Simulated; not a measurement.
How long does CCSD(T) take for LiSi2H3?

LiSi2H3 has 6 atoms, and is taken here as neutral and with spin multiplicity 1. A run at the CCSD(T)/def2-TZVPP level (145 basis functions) finished in 16 s, on 2 threads of an Intel Xeon Platinum 8259CL (Cascade Lake). Every run below took under a minute.

Neighbour distances: Si–Si 2.18 Å, Li–Si 2.35 to 2.47 Å, Si–H 1.49 to 1.53 Å, Li–H 1.87 Å. Single points, run with an electronic-structure code. Settings: def2-TZVPP (145 functions). Hardware for each run: 2 threads of an Intel Xeon Platinum 8259CL (Cascade Lake).

Method     Energy (hartree)  Correlation energy (hartree)  HOMO–LUMO gap (eV)  Wall time  Notes
PBE-D4     −587.96064        –                             –                   3.4 s
r²SCAN-D4  −588.21963        –                             –                   5.5 s
B3LYP-D4   −588.33559        –                             –                   4.7 s
PBE0-D4    −588.01679        –                             4.29                4.0 s
ωB97M-V    −588.21551        –                             –                   13 s
CCSD(T)    −587.36244        −0.34697                      –                   16 s       10 frozen orbitals

No ratio to PBE-D4 is drawn for the higher levels, because of possibly different loads on the hosts.

The CCSD(T) run was launched with:
    dft run in.yaml --threads 2 --pin off --events-out ev --progress --plain --max-ram 4352MiB

Each time is the wall time of a single run on a shared host, where other jobs can slow it. The times of the program are those of a development build of December 2026. Unless noted, its times include a search for a lower state from other starts. Results belong to these settings; their convergence is not shown here.
